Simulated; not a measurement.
# What HF and r²SCAN cost for GaAlNH5

GaAlNH5 has 8 atoms, and is taken here as neutral and with spin multiplicity 1. A run at the r²SCAN-D4/def2-SVP level (89 basis functions) finished in 0.74 s, on 2 threads of an Intel Xeon 6975P-C (Granite Rapids). Every run below took under ten seconds.

Neighbour distances: Ga–N 1.96 Å, Al–N 1.79 Å, Al–H 1.55 Å, N–H 1.02 Å. No bond of normal length joins GaAlNH3, H and H, which come within 0.81 Å. Single points, computed with an electronic-structure code. Hardware for each run: 2 threads of an Intel Xeon 6975P-C (Granite Rapids).
- r²SCAN-D4 (def2-SVP, 89 functions; no search from other starts): 0.74 s; energy −2224.59228 hartree, HOMO–LUMO gap 4.09 eV
- HF (STO-3G, 37 functions): 0.36 s; energy −2196.45859 hartree

No ratio is drawn from the two times, since the runs differ in settings.

The r²SCAN-D4/def2-SVP run was launched with `dft run input.yaml --threads 2 --pin off --max-ram 4350MiB --events-out events.jsonl --progress --plain --runs-dir runs`.

Each time is the wall time of a single run on a host shared with other jobs, which makes it rough. The program was a development build of December 2026, and later builds may differ in speed. Unless noted, its times include a search for a lower state from other starts. Results belong to these settings; their convergence is not shown here.
